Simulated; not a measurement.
# SbO2 at 3 levels of theory: results, times and hardware

SbO2 (SMILES [O]1[O][Sb]1) has 3 atoms, and is taken here as neutral and with spin multiplicity 2. A run at the CCSD(T)/def2-TZVPP level (112 basis functions) took 3.7 min, on 1 thread of an Intel Xeon at 2.5 GHz (Skylake/Cascade Lake). Every run below took under five minutes.

Neighbour distances: Sb–O 2.06 Å, O–O 1.53 Å. Single points, computed with an electronic-structure code. Settings: unrestricted; core potential. Hardware for each run: 1 thread of an Intel Xeon at 2.5 GHz (Skylake/Cascade Lake).

| Method | Basis | Energy (hartree) | Correlation energy (hartree) | Dipole (D) | Wall time | Notes |
| --- | --- | --- | --- | --- | --- | --- |
| PBE0 | def2-TZVPD (136 functions) | −390.48487 | – | 4.51 | 34 s | also forces |
| CCSD(T) | def2-TZVPP (112 functions) | −389.72752 | −0.83142 | – | 3.7 min | 6 frozen orbitals |

No cost ratio is given, since the runs differ in settings. ⟨S²⟩ of the unrestricted determinant reaches 1.21, against 0.75 for a pure spin state. The T1 diagnostic reaches 0.049, so coupled cluster is less dependable here than usual.

Another geometry was used too. Neighbour distances: Sb–O 1.94 Å, O–O 1.44 Å. Single point, run with an electronic-structure code. Settings: def2-SVP (54 functions); unrestricted; no search from other starts; core potential. r²SCAN-D4 took 4.2 s on 1 thread of an Intel Xeon at 2.5 GHz (Skylake/Cascade Lake). Result: energy −390.45099 hartree.

The CCSD(T)/def2-TZVPP run was launched with `dft run input.yaml --threads 1 --pin off --max-ram 2610MiB --events-out events.jsonl --progress --plain --runs-dir runs`.

Each time is the wall time of a single run on a shared host, where other jobs can slow it. The times of the program are those of a development build of December 2026. Unless noted, its times include a search for a lower state from other starts. The results hold for the settings shown, and need not be converged.
